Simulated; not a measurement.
# Timings for CH4FMgNO: r²SCAN and PBE0

CH4FMgNO (SMILES C=[NH+][Mg-]([OH])[F]) has 9 atoms, and is taken here as neutral and with spin multiplicity 3, which need not be its ground state. A run at the PBE0/def2-TZVPD level (225 basis functions) finished in 63 s, on 2 threads of an Arm Neoverse V1. Every run below took under five minutes.

Neighbour distances include: Mg–F 1.78 Å, Mg–O 1.83 Å, Mg–N 2.14 Å, C–N 1.27 Å. Single point, computed with an electronic-structure code. Settings: def2-TZVPD (225 functions); unrestricted. PBE0 took 63 s on 2 threads of an Arm Neoverse V1. Result: energy −470.07158 hartree.

Another geometry was used too. Neighbour distances include: Mg–F 1.71 Å, Mg–O 1.74 Å, Mg–N 2.05 Å, C–N 1.25 Å. Single point, computed with an electronic-structure code. Settings: def2-SVP (94 functions); unrestricted; no search from other starts. r²SCAN-D4 took 5.1 s on 2 threads of an Arm Neoverse V1. Result: energy −469.90725 hartree.

The PBE0/def2-TZVPD run was launched with `dft run input.yaml --threads 2 --pin off --max-ram 4350MiB --events-out events.jsonl --progress --plain --runs-dir runs`.

Times are wall-clock times, each measured once on a shared host, where other jobs can slow it. The times of the program are those of a development build of December 2026. Unless noted, its times include a search for a lower state from other starts. Results belong to these settings; their convergence is not shown here.
